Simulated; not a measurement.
# Timings for Si4H11O3F: PBE, CCSD(T) and more

Si4H11O3F has 19 atoms, and is taken here as neutral and with spin multiplicity 1. A run at the CCSD(T)/def2-TZVPP level (446 basis functions) took 2.3 min, on one NVIDIA H100 GPU and 4 threads of an AMD EPYC 7R13 (Zen 3).

Neighbour distances: Si–F 1.65 Å, Si–O 1.64 to 2.01 Å, Si–H 1.47 to 1.51 Å, O–H 0.96 Å. The geometry need not be a minimum. Single points, computed with an electronic-structure code.

| Method | Basis | Energy (hartree) | Correlation energy (hartree) | HOMO–LUMO gap (eV) | Wall time | Hardware | Notes |
| --- | --- | --- | --- | --- | --- | --- | --- |
| BLYP-D4 | def2-TZVPP (446 functions) | −1490.50752 | – | – | 6.0 s | 1 × NVIDIA H100 + 4 threads, AMD EPYC 7R13 (Zen 3) |  |
| PBE-D4 | def2-TZVPP (446 functions) | −1489.59870 | – | – | 8.5 s | 1 × NVIDIA H100 + 4 threads, AMD EPYC 7R13 (Zen 3) |  |
| B97M-V | def2-TZVPP (446 functions) | −1490.15235 | – | – | 7.0 s | 1 × NVIDIA H100 + 4 threads, AMD EPYC 7R13 (Zen 3) |  |
| r²SCAN-D4 | def2-TZVPP (446 functions) | −1490.30000 | – | – | 4.5 s | 1 × NVIDIA H100 + 4 threads, AMD EPYC 7R13 (Zen 3) |  |
| HF | STO-3G (67 functions) | −1468.50246 | – | – | 0.40 s | 4 threads, AMD EPYC 7R13 (Zen 3) |  |
| B3LYP-D4 | def2-TZVPP (446 functions) | −1490.67407 | – | – | 9.0 s | 1 × NVIDIA H100 + 4 threads, AMD EPYC 7R13 (Zen 3) |  |
| PBE0-D4 | def2-TZVPP (446 functions) | −1489.72645 | – | 8.21 | 5.5 s | 1 × NVIDIA H100 + 4 threads, AMD EPYC 7R13 (Zen 3) |  |
| ωB97M-V | def2-TZVPP (446 functions) | −1490.36524 | – | – | 10 s | 1 × NVIDIA H100 + 4 threads, AMD EPYC 7R13 (Zen 3) |  |
| B2PLYP | def2-TZVPP (446 functions) | −1489.87030 | – | – | 8.5 s | 1 × NVIDIA H100 + 4 threads, AMD EPYC 7R13 (Zen 3) | 24 frozen orbitals |
| MP2 | def2-QZVPP (838 functions) | −1488.29540 | −1.60649 | – | 11 s | 1 × NVIDIA H100 + 4 threads, AMD EPYC 7R13 (Zen 3) | 24 frozen orbitals |
| RPA@PBE | def2-TZVPP (446 functions) | −1488.96762 | −2.45943 | – | 9.5 s | 1 × NVIDIA H100 + 4 threads, AMD EPYC 7R13 (Zen 3) | 24 frozen orbitals |
| CCSD(T) | def2-TZVPP (446 functions) | −1488.24152 | −1.60673 | – | 2.3 min | 1 × NVIDIA H100 + 4 threads, AMD EPYC 7R13 (Zen 3) | 24 frozen orbitals |

No ratio to PBE-D4/def2-TZVPP is drawn for the higher levels, because of different settings or a GPU on a shared host.

The CCSD(T)/def2-TZVPP run was launched with `dft run in.yaml --threads 4 --pin off --events-out ev --progress --plain --max-ram 66560MiB --backend cuda --devices 0, --max-vram 37GiB`.

Times are wall-clock times, each measured once on a shared host, where other jobs can slow it. Other jobs may have used the GPU too. The program was a development build of December 2026, and later builds may differ in speed. Unless noted, its times include a search for a lower state from other starts. Results belong to these settings; their convergence is not shown here.
